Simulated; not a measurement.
# C4H6O5 at 2 levels of theory: results, times and hardware

C4H6O5 (SMILES COC(=O)OCC(=O)O) has 15 atoms, and is taken here as neutral and with spin multiplicity 3, which need not be its ground state. A run at the PBE0/def2-SVPD level (243 basis functions) took 14 s, on 4 threads of an Arm Neoverse V1. Every run below took under a minute.

Neighbour distances: C–O 1.20 to 1.43 Å, C–C 1.52 Å, O–H 0.97 Å, C–H 1.10 Å. Single point, run with an electronic-structure code. Settings: def2-SVPD (243 functions); unrestricted. PBE0 took 14 s on 4 threads of an Arm Neoverse V1. Result: energy −531.05654 hartree.

Another geometry was used too. Neighbour distances: C–O 1.20 to 1.42 Å, C–C 1.52 Å, O–H 0.97 Å, C–H 1.09 to 1.10 Å. Single point, run with an electronic-structure code. Settings: def2-SVP (156 functions); unrestricted; no search from other starts. r²SCAN-D4 took 4.8 s on 4 threads of an Arm Neoverse V1. Result: energy −531.31645 hartree.

The PBE0/def2-SVPD run was launched with `dft run input.yaml --threads 4 --pin off --max-ram 7830MiB --events-out events.jsonl --progress --plain --runs-dir runs`.

Times are wall-clock times, each measured once on a host shared with other jobs, which makes it rough. The times of the program are those of a development build of December 2026. Unless noted, its times include a search for a lower state from other starts. The results hold for the settings shown, and need not be converged.
